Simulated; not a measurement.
# Timings for C4H2Na2: PBE, PBE0 and more

C4H2Na2 has 8 atoms, and is taken here with a charge of +1 and with spin multiplicity 2. A run at the PBE0-D4/def2-TZVP level (200 basis functions) took 24 s, on 4 threads of an Intel Xeon at 2.5 GHz, building on an earlier run.

Neighbour distances: Na–Na 3.06 Å, Na–C 2.39 to 2.78 Å, C–C 1.24 Å, C–H 1.08 Å. Single points, computed with an electronic-structure code. Settings: unrestricted; no search from other starts. Each run used 4 threads of an Intel Xeon at 2.5 GHz.

| Method | Basis | Energy (hartree) | Wall time | Notes |
| --- | --- | --- | --- | --- |
| PBE-D4 | def2-TZVP (200 functions) | −477.43819 | 9.0 s | started from an earlier run |
| r²SCAN-D4 | def2-TZVP (200 functions) | −477.71790 | 13 s | started from an earlier run |
| B3LYP | 6-31G (66 functions) | −478.21867 | 5.5 s | scalar-relativistic |
| PBE0-D4 | def2-TZVP (200 functions) | −477.46194 | 24 s | started from an earlier run |

No ratio to PBE-D4/def2-TZVP is drawn for r²SCAN-D4/def2-TZVP, B3LYP/6-31G or PBE0-D4/def2-TZVP, because of different settings or a start from an earlier run.

The PBE0-D4/def2-TZVP run was launched with `dft run in.yaml --threads 4 --pin off --events-out ev --progress --plain --max-ram 3916MiB`.

Times are wall-clock times, each measured once on a host shared with other jobs, which makes it rough. The program was a development build of December 2026, and later builds may differ in speed. The results hold for the settings shown, and need not be converged.
